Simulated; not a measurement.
# How long does CCSD(T) take for C2H3ClInN?

C2H3ClInN has 8 atoms, and is taken here with a charge of +1 and with spin multiplicity 2. A run at the CCSD(T)/def2-TZVPP level (227 basis functions) finished in 19 s, on one NVIDIA H100 GPU and 2 threads of an AMD EPYC 7R13 (Zen 3). Every run below took under five minutes.

Neighbour distances: In–Cl 2.32 Å, In–C 2.12 Å, C–N 1.15 Å, C–H 1.09 Å. Single points, computed with an electronic-structure code. Settings: unrestricted; core potential.

| Method | Basis | Energy (hartree) | Correlation energy (hartree) | Wall time | Hardware | Notes |
| --- | --- | --- | --- | --- | --- | --- |
| PBE-D4 | def2-TZVPP (227 functions) | −782.48430 | – | 18 s | 2 threads, AMD EPYC 7R13 (Zen 3) |  |
| r²SCAN-D4 | def2-TZVPP (227 functions) | −782.79027 | – | 34 s | 2 threads, AMD EPYC 7R13 (Zen 3) |  |
| B3LYP-D4 | def2-TZVPP (227 functions) | −782.91228 | – | 40 s | 2 threads, AMD EPYC 7R13 (Zen 3) |  |
| PBE0-D4 | def2-TZVPP (227 functions) | −782.50718 | – | 25 s | 2 threads, AMD EPYC 7R13 (Zen 3) |  |
| ωB97M-V | def2-TZVPP (227 functions) | −782.68244 | – | 1.7 min | 2 threads, AMD EPYC 7R13 (Zen 3) |  |
| B2PLYP | def2-TZVPP (227 functions) | −782.36378 | – | 61 s | 2 threads, AMD EPYC 7R13 (Zen 3) | 12 frozen orbitals |
| MP2 | def2-QZVPP (413 functions) | −781.57704 | −1.17418 | 33 s | 1 × NVIDIA H100 + 2 threads, AMD EPYC 7R13 (Zen 3) | 12 frozen orbitals |
| CCSD(T) | def2-TZVPP (227 functions) | −781.39955 | −1.01677 | 19 s | 1 × NVIDIA H100 + 2 threads, AMD EPYC 7R13 (Zen 3) | 12 frozen orbitals |

No ratio to PBE-D4/def2-TZVPP is drawn for the higher levels, because of different hardware or settings or searches for a lower state. The T1 diagnostic reaches 0.051, so coupled cluster is less dependable here than usual.

The CCSD(T)/def2-TZVPP run was launched with `dft run in.yaml --threads 2 --pin off --events-out ev --progress --plain --max-ram 22528MiB --backend cuda --devices 0, --max-vram 18GiB`.

Each time is the wall time of a single run on a shared host, where other jobs can slow it. Other jobs may have used the GPU too. The program was a development build of December 2026, and later builds may differ in speed. Unless noted, its times include a search for a lower state from other starts. Results belong to these settings; their convergence is not shown here.
